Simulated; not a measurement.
What PBE and CCSD(T) cost for CH2B2

CH2B2 has 5 atoms, and is taken here as neutral and with spin multiplicity 1. A run at the CCSD(T)/def2-TZVPP level (121 basis functions) took 10 s, on 2 threads of an Arm Neoverse V1. Every run below took under a minute.

Neighbour distances: B–C 1.37 to 1.52 Å, C–H 1.09 Å, B–H 1.17 Å. Single points, run with an electronic-structure code. Settings: def2-TZVPP (121 functions). Each one ran with 2 threads of an Arm Neoverse V1.

Method     Energy (hartree)  Correlation energy (hartree)  HOMO–LUMO gap (eV)  Wall time  Notes
PBE-D4     −88.72439         –                             –                   2.2 s
r²SCAN-D4  −88.79848         –                             –                   3.1 s
B3LYP-D4   −88.88043         –                             –                   2.3 s
PBE0-D4    −88.73627         –                             3.61                2.0 s
ωB97M-V    −88.82358         –                             –                   6.0 s
CCSD(T)    −88.63663         −0.36560                      –                   10 s       3 frozen orbitals

No ratio to PBE-D4 is drawn for the higher levels, because of possibly different loads on the hosts.

The CCSD(T) run was launched with:
    dft run in.yaml --threads 2 --pin off --events-out ev --progress --plain --max-ram 4352MiB

Each time is the wall time of a single run on a host shared with other jobs, which makes it rough. The times of the program are those of a development build of December 2026. Unless noted, its times include a search for a lower state from other starts. Results belong to these settings; their convergence is not shown here.
